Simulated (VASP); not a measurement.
How long does r²SCAN take for YFeO3?

The system is a crystal of composition YFeO3. A run at the r²SCAN+U level (5 atoms, 6×6×6 k mesh) took 3.7 min in VASP, with 1 MPI rank on an Intel Xeon Platinum 8488C (Sapphire Rapids). Every run below took under five minutes.

Cell: 5 atoms, space group Pm-3m, edges of 3.850 Å, angles of 90°, 11.41 Å³ per atom. Single point with populations, computed with VASP 6.6.1. Settings: plane waves to 600 eV with PAW (Fe, O, Y_sv); a 3×3×3 k mesh; spin-polarised. PBE took 23 s with 1 MPI rank on an Intel Xeon Platinum 8488C (Sapphire Rapids). Result: no gap, pressure −8.3 GPa, net moment 2.92 μB.

Another cell: 5 atoms, space group Pm-3m, edges of 3.973 Å, angles of 90°, 12.55 Å³ per atom. Single point with populations, computed with VASP 6.6.1. Settings: plane waves to 660 eV with PAW (Fe, O, Y_sv); a 6×6×6 k mesh; spin-polarised. r²SCAN+U (U = 6.03 eV on Fe) took 3.7 min with 1 MPI rank on an Intel Xeon Platinum 8488C (Sapphire Rapids). Result: gap 2.48 eV, pressure −18.6 GPa, net moment 5.00 μB.

The time of r²SCAN+U includes a first step with PBE, which took 85 s.

Each step of the r²SCAN+U run was launched with:
    mpirun -np 1 vasp_std > vasp.out

Each time is the wall time of a single run on a shared host, where other jobs can slow it. Gaps are read on the k mesh, which can miss the band edges. The 3×3×3 mesh is coarse, and a denser one would cost more. The results hold for the settings shown, and need not be converged.
